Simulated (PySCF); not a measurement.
# How long does B3LYP take for C3H2LaN3OS3?

C3H2LaN3OS3 has 13 atoms, and is taken here as neutral and with spin multiplicity 1. A run at the B3LYP level (195 basis functions) took 17 s in PySCF, on 4 threads of an Arm Neoverse V1, building on an earlier run. Every run below took under a minute.

Neighbour distances include: La–O 2.54 Å, La–N 2.34 to 2.35 Å, C–S 1.58 Å, C–N 1.20 Å. Single points with forces, run with PySCF 2.14.0. Settings: La lcecp-1-SVP with ECP46, N def2-SVP, C def2-SVP, S def2-SVP, O def2-SVP, H def2-SVP (195 functions); density fitting; started from an earlier run. Each run used 4 threads of an Arm Neoverse V1.

| Method | Energy (hartree) | HOMO–LUMO gap (eV) | Dipole (D) | Wall time |
| --- | --- | --- | --- | --- |
| revPBE | −1580.47480 | 3.15 | 5.61 | 14 s |
| B3LYP | −1580.79220 | 4.37 | 5.68 | 17 s |

No cost ratio is given, because of a start from an earlier run.

The B3LYP run was launched with `OMP_NUM_THREADS=4 python run.py`.

Each time is the wall time of a single run on a host shared with other jobs, which makes it rough. Results belong to these settings; their convergence is not shown here.
